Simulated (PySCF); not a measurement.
# Timings for C5H7HgS2: CAM-B3LYP and B3LYP

C5H7HgS2 has 15 atoms, and is taken here with a charge of −1 and with spin multiplicity 1. A run at the B3LYP level (173 basis functions) took 9.2 s in PySCF, on 4 threads of an Arm Neoverse V2, building on an earlier run. Every run below took under a minute.

Neighbour distances include: Hg–S 2.46 to 2.51 Å, Hg–C 2.37 Å, C–C 1.39 to 1.45 Å, S–H 1.35 Å. Single points with forces, run with PySCF 2.14.0. Settings: Hg def2-SVP with ECP60, C def2-SVP, H def2-SVP, S def2-SVP (173 functions); density fitting; started from an earlier run. Each one ran with 4 threads of an Arm Neoverse V2.
- B3LYP: 9.2 s; energy −1144.36559 hartree, HOMO–LUMO gap 4.38 eV
- CAM-B3LYP: 12 s; energy −1144.13187 hartree, HOMO–LUMO gap 7.01 eV

No ratio is drawn from the two times, because of a start from an earlier run.

The B3LYP run was launched with `OMP_NUM_THREADS=4 python run.py`.

Each time is the wall time of a single run on a shared host, where other jobs can slow it. The results hold for the settings shown, and need not be converged.
